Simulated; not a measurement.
# CH2NaOZn at 2 levels of theory: results, times and hardware

CH2NaOZn has 6 atoms, and is taken here as neutral and with spin multiplicity 2. A run at the r²SCAN-D4/def2-SVP level (84 basis functions) finished in 4.2 s, on 2 threads of an Arm Neoverse V2. Every run below took under ten seconds.

Neighbour distances include: Na–Zn 2.64 Å, Zn–O 2.24 Å, Na–O 2.07 Å, C–O 1.24 Å. Single points, computed with an electronic-structure code. Settings: unrestricted. Each run used 2 threads of an Arm Neoverse V2.

| Method | Basis | Energy (hartree) | Wall time | Notes |
| --- | --- | --- | --- | --- |
| r²SCAN-D4 | def2-SVP (84 functions) | −2055.60624 | 4.2 s | no search from other starts |
| HF | STO-3G (39 functions) | −2029.63121 | 6.3 s |  |

No ratio is drawn from the two times, since the runs differ in settings. ⟨S²⟩ of the unrestricted determinant reaches 2.07, against 0.75 for a pure spin state.

The r²SCAN-D4/def2-SVP run was launched with `dft run input.yaml --threads 2 --pin off --max-ram 4350MiB --events-out events.jsonl --progress --plain --runs-dir runs`.

Each time is the wall time of a single run on a shared host, where other jobs can slow it. The times of the program are those of a development build of December 2026. Unless noted, its times include a search for a lower state from other starts. Results belong to these settings; their convergence is not shown here.
